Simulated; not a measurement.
# Timings for C4H6FN3: r²SCAN, CCSD(T) and more

C4H6FN3 (SMILES Cc1n[nH]c(CF)n1) has 14 atoms, and is taken here as neutral and with spin multiplicity 1. A run at the CCSD(T)/def2-SVP level (142 basis functions) took 32 s, on 4 threads of an Arm Neoverse V2. Every run below took under a minute.

Neighbour distances include: C–F 1.38 Å, N–N 1.35 Å, C–N 1.32 to 1.37 Å, C–C 1.49 to 1.50 Å. Single points, run with an electronic-structure code. Each one ran with 4 threads of an Arm Neoverse V2.
- MP2 (def2-TZVPP, 332 functions; 8 frozen orbitals): 7.5 s; energy −419.39974 hartree, correlation energy −1.49742 hartree
- CCSD(T) (def2-SVP, 142 functions; 8 frozen orbitals): 32 s; energy −418.70570 hartree, correlation energy −1.28961 hartree

No cost ratio is given, since the runs differ in settings.

Another geometry was used too. Neighbour distances include: C–F 1.37 Å, N–N 1.34 Å, C–N 1.31 to 1.36 Å, C–C 1.48 to 1.49 Å. Single point, run with an electronic-structure code. Settings: def2-SVP (142 functions); no search from other starts. r²SCAN-D4 took 1.8 s on 4 threads of an Arm Neoverse V2. Result: energy −419.59095 hartree.

The CCSD(T)/def2-SVP run was launched with `dft run input.yaml --threads 4 --pin off --max-ram 7830MiB --events-out events.jsonl --progress --plain --runs-dir runs`.

Each time is the wall time of a single run on a host shared with other jobs, which makes it rough. The program was a development build of December 2026, and later builds may differ in speed. Unless noted, its times include a search for a lower state from other starts. The results hold for the settings shown, and need not be converged.
